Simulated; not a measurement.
CH2F2Ga: results and run times by method

CH2F2Ga (SMILES [CH2][Ga]([F])[F]) has 6 atoms, and is taken here as neutral and with spin multiplicity 2. A run at the CCSD(T)/def2-SVP level (84 basis functions) finished in 60 s, on 1 thread of an AMD EPYC (Zen 3). Every run below took under five minutes.

Neighbour distances: Ga–F 1.75 Å, Ga–C 1.91 Å, C–H 1.09 Å. Single points, run with an electronic-structure code. Settings: unrestricted. Hardware for each run: 1 thread of an AMD EPYC (Zen 3).

Method   Basis                       Energy (hartree)  Correlation energy (hartree)  Dipole (D)  Wall time  Notes
PBE0     def2-TZVPD (189 functions)  −2163.49397       –                             3.48        31 s       also forces
MP2      def2-TZVPP (169 functions)  −2162.18140       −0.86278                      –           18 s       12 frozen orbitals
CCSD(T)  def2-SVP (84 functions)     −2161.48629       −0.71728                      –           60 s       12 frozen orbitals

No ratio to PBE0/def2-TZVPD is drawn for MP2/def2-TZVPP or CCSD(T)/def2-SVP, since the runs differ in settings.

Another geometry was used too. Neighbour distances: Ga–F 1.74 Å, Ga–C 1.97 Å, C–H 1.08 Å. Single point, computed with an electronic-structure code. Settings: def2-SVP (84 functions); unrestricted; no search from other starts. r²SCAN-D4 took 8.7 s on 1 thread of an AMD EPYC (Zen 3). Result: energy −2163.32769 hartree.

The CCSD(T)/def2-SVP run was launched with:
    dft run input.yaml --threads 1 --pin off --max-ram 2610MiB --events-out events.jsonl --progress --plain --runs-dir runs

Times are wall-clock times, each measured once on a shared host, where other jobs can slow it. The program was a development build of December 2026, and later builds may differ in speed. Unless noted, its times include a search for a lower state from other starts. The results hold for the settings shown, and need not be converged.
